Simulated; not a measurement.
How long does r²SCAN take for CBrOSi?

CBrOSi (SMILES BrC1=[Si]O1) has 4 atoms, and is taken here as neutral and with spin multiplicity 2. A run at the r²SCAN-D4/def2-SVP level (78 basis functions) needed 1.9 s, on 1 thread of an Intel Xeon 6975P-C (Granite Rapids). Every run below took under ten seconds.

Neighbour distances: C–Br 1.91 Å, Si–O 1.69 Å, Si–C 1.88 Å, C–O 1.40 Å. Single points, run with an electronic-structure code. Settings: unrestricted. Each one ran with 1 thread of an Intel Xeon 6975P-C (Granite Rapids).

Method     Basis                    Energy (hartree)  Wall time  Notes
r²SCAN-D4  def2-SVP (78 functions)  −2976.28960       1.9 s      no search from other starts
HF         STO-3G (37 functions)    −2941.42440       0.28 s

No cost ratio is given, since the runs differ in settings.

The r²SCAN-D4/def2-SVP run was launched with:
    dft run input.yaml --threads 1 --pin off --max-ram 2610MiB --events-out events.jsonl --progress --plain --runs-dir runs

Times are wall-clock times, each measured once on a host shared with other jobs, which makes it rough. The times of the program are those of a development build of December 2026. Unless noted, its times include a search for a lower state from other starts. The results hold for the settings shown, and need not be converged.
